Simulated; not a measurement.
# What PBE0 and CCSD(T) cost for Si2HCl

Si2HCl has 4 atoms, and is taken here as neutral and with spin multiplicity 1. A run at the CCSD(T)/def2-TZVPP level (140 basis functions) finished in 13 s, on 1 thread of an Intel Xeon Platinum 8375C (Ice Lake).

Neighbour distances: Si–Cl 2.34 Å, Si–Si 2.29 Å, Si–H 1.72 Å. Single points, run with an electronic-structure code. Each one ran with 1 thread of an Intel Xeon Platinum 8375C (Ice Lake).
- PBE0 (def2-TZVPD, 141 functions; also forces): 4.5 s; energy −1039.38006 hartree, HOMO–LUMO gap 3.89 eV, dipole 1.05 D
- CCSD(T) (def2-TZVPP, 140 functions; 15 frozen orbitals): 13 s; energy −1038.38559 hartree, correlation energy −0.46785 hartree

No cost ratio is given, since the runs differ in settings.

The CCSD(T)/def2-TZVPP run was launched with `dft run input.yaml --threads 1 --pin off --max-ram 2610MiB --events-out events.jsonl --progress --plain --runs-dir runs`.

Times are wall-clock times, each measured once on a shared host, where other jobs can slow it. The times of the program are those of a development build of December 2026. Unless noted, its times include a search for a lower state from other starts. Results belong to these settings; their convergence is not shown here.
